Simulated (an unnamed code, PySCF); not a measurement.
# C6H12O3: results and run times by method

C6H12O3 (SMILES COCC(C)OC(C)=O) has 21 atoms, and is taken here as neutral and with spin multiplicity 1. A run at the RPA@PBE/def2-SVP level (186 basis functions) needed 2.7 s in the unnamed code, on 8 threads of an Intel Xeon Platinum 8259CL (Cascade Lake).

Neighbour distances: C–O 1.21 to 1.45 Å, C–C 1.50 to 1.52 Å, C–H 1.10 to 1.11 Å. Single points, run with the unnamed code. Settings: def2-SVP (186 functions). Each run used 8 threads of an Intel Xeon Platinum 8259CL (Cascade Lake).

| Method | Energy (hartree) | Correlation energy (hartree) | Wall time | Notes |
| --- | --- | --- | --- | --- |
| PBE | −460.63914 | – | 1.2 s |  |
| r²SCAN | −460.93543 | – | 2.1 s |  |
| HF | −458.44348 | – | 0.80 s |  |
| B3LYP | −461.19823 | – | 1.8 s |  |
| PBE0-D4 | −460.68938 | – | 1.6 s |  |
| ωB97M-V | −460.99744 | – | 5.4 s |  |
| B2PLYP | −460.72228 | – | 3.3 s | 9 frozen orbitals |
| MP2 | −459.82585 | −1.38234 | 1.8 s | 9 frozen orbitals |
| RPA@PBE | −460.56249 | −2.19970 | 2.7 s | 9 frozen orbitals |

On like hardware and at like settings, B2PLYP took about 2.6 times as long as PBE, MP2 about 1.5 times and RPA@PBE about 2.1 times.

Another geometry was used too. Neighbour distances: C–O 1.20 to 1.44 Å, C–C 1.50 to 1.51 Å, C–H 1.09 to 1.10 Å. Single points, computed with PySCF 2.14.0. Settings: def2-SVP (186 functions).

| Method | Energy (hartree) | HOMO–LUMO gap (eV) | Dipole (D) |
| --- | --- | --- | --- |
| revPBE | −461.04919 | 5.37 | 2.64 |
| r²SCAN | −460.93437 | 5.92 | 2.82 |
| PBE0 | −460.67534 | 8.09 | 2.85 |

No ratio to revPBE is drawn for r²SCAN or PBE0, because of different hardware or possibly different loads on the hosts.

The RPA@PBE run was launched with `dft run job.yaml --threads 8 --pin off --max-ram 17400MiB --events-out events.jsonl --progress --plain --runs-dir runs`.

Each time is the wall time of a single run on a host shared with other jobs, which makes it rough. The unnamed code was a development build of December 2026, and later builds may differ in speed. Unless noted, its times include a search for a lower state from other starts. Results belong to these settings; their convergence is not shown here.
